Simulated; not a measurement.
C3H6AlNO at 3 levels of theory: results, times and hardware

C3H6AlNO (SMILES [CH3][Al]([OH])[CH2]C#N) has 12 atoms, and is taken here as neutral and with spin multiplicity 1. A run at the CCSD(T)/def2-SVP level (118 basis functions) needed 13 s, on 2 threads of an Intel Xeon 6975P-C (Granite Rapids). Every run below took under a minute.

Neighbour distances include: Al–O 1.72 Å, Al–C 1.95 to 1.99 Å, C–N 1.17 Å, C–C 1.45 Å. Single points, run with an electronic-structure code. Each run used 2 threads of an Intel Xeon 6975P-C (Granite Rapids).

Method   Basis                       Energy (hartree)  Correlation energy (hartree)  Wall time  Notes
MP2      def2-TZVPP (281 functions)  −489.50970        −1.00655                      8.4 s      10 frozen orbitals
CCSD(T)  def2-SVP (118 functions)    −489.00845        −0.88304                      13 s       10 frozen orbitals

No ratio is drawn from the two times, since the runs differ in settings.

Another geometry was used too. Neighbour distances include: Al–O 1.64 Å, Al–C 1.99 to 2.03 Å, C–N 1.15 Å, C–C 1.43 Å. Single point, computed with an electronic-structure code. Settings: def2-SVP (118 functions); no search from other starts. r²SCAN-D4 took 1.4 s on 2 threads of an Intel Xeon 6975P-C (Granite Rapids). Result: energy −489.95549 hartree, HOMO–LUMO gap 5.74 eV.

The CCSD(T)/def2-SVP run was launched with:
    dft run input.yaml --threads 2 --pin off --max-ram 5220MiB --events-out events.jsonl --progress --plain --runs-dir runs

Each time is the wall time of a single run on a shared host, where other jobs can slow it. The times of the program are those of a development build of December 2026. Unless noted, its times include a search for a lower state from other starts. The results hold for the settings shown, and need not be converged.
